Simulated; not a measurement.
# C4H6F2Sn: results and run times by method

C4H6F2Sn (SMILES C=[CH][Sn]([F])([F])[CH]=C) has 13 atoms, and is taken here as neutral and with spin multiplicity 1. A run at the CCSD(T)/def2-SVP level (140 basis functions) finished in 68 s, on 4 threads of an AMD EPYC 7R43 (Zen 3).

Neighbour distances: Sn–F 1.92 Å, Sn–C 2.10 Å, C–C 1.33 Å, C–H 1.09 Å. Single points, run with an electronic-structure code. Settings: core potential. Each run used 4 threads of an AMD EPYC 7R43 (Zen 3).

| Method | Basis | Energy (hartree) | Correlation energy (hartree) | HOMO–LUMO gap (eV) | Dipole (D) | Wall time | Notes |
| --- | --- | --- | --- | --- | --- | --- | --- |
| LDA | def2-TZVPP (320 functions) | −567.10839 | – | 4.89 | – | 3.6 s |  |
| revPBE-D4 | def2-TZVPP (320 functions) | −570.14574 | – | 5.08 | – | 5.5 s |  |
| B97M-V | def2-TZVPP (320 functions) | −570.12033 | – | 5.63 | – | 21 s |  |
| r²SCAN-D4 | def2-TZVPP (320 functions) | −570.09050 | – | 5.49 | 4.75 | 12 s | also forces |
| CAM-B3LYP-D4 | def2-TZVPP (320 functions) | −570.04488 | – | 9.74 | – | 12 s |  |
| HSE06-D4 | def2-TZVPP (320 functions) | −569.79220 | – | 6.53 | – | 12 s |  |
| PBE0-D4 | def2-TZVPP (320 functions) | −569.81171 | – | 7.30 | – | 11 s |  |
| B2PLYP | def2-TZVPP (320 functions) | −569.73138 | – | – | – | 23 s | 10 frozen orbitals |
| MP2 | def2-TZVPP (320 functions) | −568.82204 | −1.46310 | – | – | 18 s | 10 frozen orbitals |
| RPA@PBE | def2-TZVPP (320 functions) | −569.51680 | −2.24922 | – | – | 22 s | 10 frozen orbitals |
| CCSD(T) | def2-SVP (140 functions) | −567.99998 | −1.08979 | – | – | 68 s | 10 frozen orbitals |

On like hardware and at like settings, B2PLYP/def2-TZVPP took about 6.3 times as long as LDA/def2-TZVPP, MP2/def2-TZVPP about 5.1 times and RPA@PBE/def2-TZVPP about 6.0 times. No ratio to LDA/def2-TZVPP is drawn for r²SCAN-D4/def2-TZVPP or CCSD(T)/def2-SVP, since the runs differ in settings.

The CCSD(T)/def2-SVP run was launched with `dft run in.yaml --threads 4 --pin off --events-out ev --progress --plain --max-ram 11315MiB`.

Each time is the wall time of a single run on a shared host, where other jobs can slow it. The times of the program are those of a development build of December 2026. Unless noted, its times include a search for a lower state from other starts. The results hold for the settings shown, and need not be converged.
